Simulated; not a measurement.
The cost of calculations on CH2OSSb

CH2OSSb (SMILES C=[S+][Sb]=[O]) has 6 atoms, and is taken here with a charge of +1 and with spin multiplicity 1. A run at the r²SCAN-D4/def2-SVP level (82 basis functions) finished in 2.1 s, on 2 threads of an Intel Xeon at 2.5 GHz (Skylake/Cascade Lake). Every run below took under ten seconds.

Neighbour distances: Sb–S 2.71 Å, Sb–O 1.73 Å, C–S 1.60 Å, C–H 1.08 to 1.10 Å. Single points, computed with an electronic-structure code. Hardware for each run: 2 threads of an Intel Xeon at 2.5 GHz (Skylake/Cascade Lake).

Method     Basis                    Energy (hartree)  HOMO–LUMO gap (eV)  Wall time  Notes
r²SCAN-D4  def2-SVP (82 functions)  −752.43278        2.64                2.1 s      no search from other starts; core potential
HF         STO-3G (48 functions)    −6756.66800       –                   1.1 s

No cost ratio is given, since the runs differ in settings.

The r²SCAN-D4/def2-SVP run was launched with:
    dft run input.yaml --threads 2 --pin off --max-ram 4350MiB --events-out events.jsonl --progress --plain --runs-dir runs

Times are wall-clock times, each measured once on a shared host, where other jobs can slow it. The times of the program are those of a development build of December 2026. Unless noted, its times include a search for a lower state from other starts. Results belong to these settings; their convergence is not shown here.
